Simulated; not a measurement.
# Timings for C4H8OS: r²SCAN, CCSD(T) and more

C4H8OS (SMILES CC1CC(S)O1) has 14 atoms, and is taken here as neutral and with spin multiplicity 1. A run at the CCSD(T)/def2-SVP level (128 basis functions) took 29 s, on 2 threads of an Arm Neoverse V2. Every run below took under a minute.

Neighbour distances include: C–S 1.84 Å, C–O 1.42 to 1.45 Å, C–C 1.51 to 1.55 Å, S–H 1.35 Å. Single points, computed with an electronic-structure code. Each one ran with 2 threads of an Arm Neoverse V2.

| Method | Basis | Energy (hartree) | Correlation energy (hartree) | HOMO–LUMO gap (eV) | Dipole (D) | Wall time | Notes |
| --- | --- | --- | --- | --- | --- | --- | --- |
| PBE0 | def2-SVPD (194 functions) | −629.94263 | – | 7.30 | 1.90 | 9.3 s | also forces |
| MP2 | def2-TZVPP (309 functions) | −629.67649 | −1.09144 | – | – | 13 s | 10 frozen orbitals |
| CCSD(T) | def2-SVP (128 functions) | −629.14970 | −0.96646 | – | – | 29 s | 10 frozen orbitals |

No ratio to PBE0/def2-SVPD is drawn for MP2/def2-TZVPP or CCSD(T)/def2-SVP, since the runs differ in settings.

Another geometry was used too. Neighbour distances include: C–S 1.83 Å, C–O 1.41 to 1.44 Å, C–C 1.52 to 1.54 Å, S–H 1.33 Å. Single point, run with an electronic-structure code. Settings: def2-SVP (128 functions); no search from other starts. r²SCAN-D4 took 3.3 s on 2 threads of an Arm Neoverse V2. Result: energy −630.16115 hartree, HOMO–LUMO gap 6.08 eV.

The CCSD(T)/def2-SVP run was launched with `dft run input.yaml --threads 2 --pin off --max-ram 5220MiB --events-out events.jsonl --progress --plain --runs-dir runs`.

Times are wall-clock times, each measured once on a shared host, where other jobs can slow it. The times of the program are those of a development build of December 2026. Unless noted, its times include a search for a lower state from other starts. Results belong to these settings; their convergence is not shown here.
